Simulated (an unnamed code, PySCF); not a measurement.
# How long does PBE0 take for C3H12BPSi?

C3H12BPSi (SMILES [BH3-][PH+]1C(C)C1[SiH3]) has 18 atoms, and is taken here as neutral and with spin multiplicity 1. An NMR calculation at the PBE0/pcSseg-1 level (176 basis functions) took 23 s in PySCF, on 1 thread of an Arm Neoverse V1.

Neighbour distances include: C–P 1.83 to 1.84 Å, Si–C 1.89 Å, B–P 1.94 Å, C–C 1.51 to 1.52 Å. Single points, run with the unnamed code. Hardware for each run: 4 threads of an Arm Neoverse V1.
- r²SCAN-D4 (def2-SVP, 152 functions; no search from other starts): energy −776.73740 hartree
- HF (STO-3G, 50 functions): energy −766.06918 hartree

Another geometry was used too. Neighbour distances include: C–P 1.83 to 1.84 Å, B–P 1.94 Å, Si–C 1.89 Å, C–C 1.51 to 1.52 Å. NMR calculation with field gradients, computed with PySCF 2.14.0 (with in-house routines). Settings: pcSseg-1 (176 functions); density fitting. PBE0 took 23 s on 1 thread of an Arm Neoverse V1. Result: mean C shielding 174.3 ppm, mean H shielding 29.63 ppm, HOMO–LUMO gap 7.68 eV.

The r²SCAN-D4/def2-SVP run was launched with `dft run input.yaml --threads 4 --pin off --max-ram 7830MiB --events-out events.jsonl --progress --plain --runs-dir runs`.

Times are wall-clock times, each measured once on a shared host, where other jobs can slow it. Results belong to these settings; their convergence is not shown here.
